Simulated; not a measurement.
# How long does B3LYP take for C7H11N2?

C7H11N2 (SMILES C[NH+](C)c1ccncc1) has 20 atoms, and is taken here with a charge of +1 and with spin multiplicity 1. A run at the B3LYP-D4/def2-TZVPP level (433 basis functions) finished in 16 s, on 8 threads of an Intel Xeon at 2.5 GHz (Skylake/Cascade Lake). Every run below took under a minute.

Neighbour distances: C–N 1.32 to 1.49 Å, C–C 1.38 to 1.39 Å, N–H 1.02 Å, C–H 1.08 to 1.09 Å. Single points, run with an electronic-structure code. Settings: def2-TZVPP (433 functions). Hardware for each run: 8 threads of an Intel Xeon at 2.5 GHz (Skylake/Cascade Lake).
- LDA: 9.4 s; energy −379.32849 hartree
- PBE-D4: 13 s; energy −382.27493 hartree
- r²SCAN-D4: 16 s; energy −382.53269 hartree
- B3LYP-D4: 16 s; energy −382.78818 hartree
- PBE0-D4: 15 s; energy −382.31042 hartree
- ωB97M-V: 33 s; energy −382.58798 hartree

At the same numerical settings on the same kind of machine, ωB97M-V took about 2.1 times as long as r²SCAN-D4.

The B3LYP-D4 run was launched with `dft run input.yaml --threads 8 --pin off --max-ram 22528MiB --backend cpu --events-out ev --progress --plain --runs-dir out`.

Each time is the wall time of a single run on a shared host, where other jobs can slow it. The program was a development build of December 2026, and later builds may differ in speed. Unless noted, its times include a search for a lower state from other starts. The results hold for the settings shown, and need not be converged.
